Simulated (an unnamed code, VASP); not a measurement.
# Timings for Ga3Al5N8: PBEsol, HSE06 and more

The system is an interface cell of composition Ga3Al5N8. A run at the HSE06 level (16 atoms, 4×4×1 k mesh) took 6.4 s in the unnamed code, on one NVIDIA GB300 GPU and 8 threads of an Arm Neoverse V2.

Cell: 16 atoms, edges of 3.183, 3.183 and 20.098 Å, angles of 90°, 90° and 120°. Single points with forces, populations and analysis of states, run with the unnamed code. Settings: a 4×4×1 k mesh; no spin polarisation. Each one ran with one NVIDIA GB300 GPU and 8 threads of an Arm Neoverse V2.

| Method | Basis | Gap (eV) | Largest force (eV/Å) | Wall time |
| --- | --- | --- | --- | --- |
| r²SCAN | PAW, 500 eV | 3.07 | 0.080 | 2.0 s |
| HSE06 | PAW, 420 eV | 3.91 | 0.065 | 6.4 s |

No ratio is drawn from the two times, since the runs differ in settings.

The cell is the same as above. Single points with forces and stress, run with VASP 6.6.1. Settings: no spin polarisation.

| Method | Basis | k mesh | Gap (eV) | Largest force (eV/Å) | Hardware | Notes |
| --- | --- | --- | --- | --- | --- | --- |
| PBEsol | PAW (Al, Ga_d, N), 520 eV | 6×6×1 | 2.59 | 0.012 | 1 MPI rank, Intel Xeon Platinum 8375C (Ice Lake) | also fields on a grid |
| r²SCAN | PAW (Al, Ga_d, N), 580 eV | 4×4×1 | 3.07 | 0.149 | 1 MPI rank, Intel Xeon |  |

r²SCAN includes a first step with PBE.

Each step of the r²SCAN (VASP) run was launched with `mpirun -np 1 vasp_std > vasp.out`.

Times are wall-clock times, each measured once on a shared host, where other jobs can slow it. Other jobs may have used the GPU too. The unnamed code was a development build of December 2026, and later builds may differ in speed. Gaps lie between the cell's highest filled and lowest empty level on the k mesh. Results belong to these settings; their convergence is not shown here.
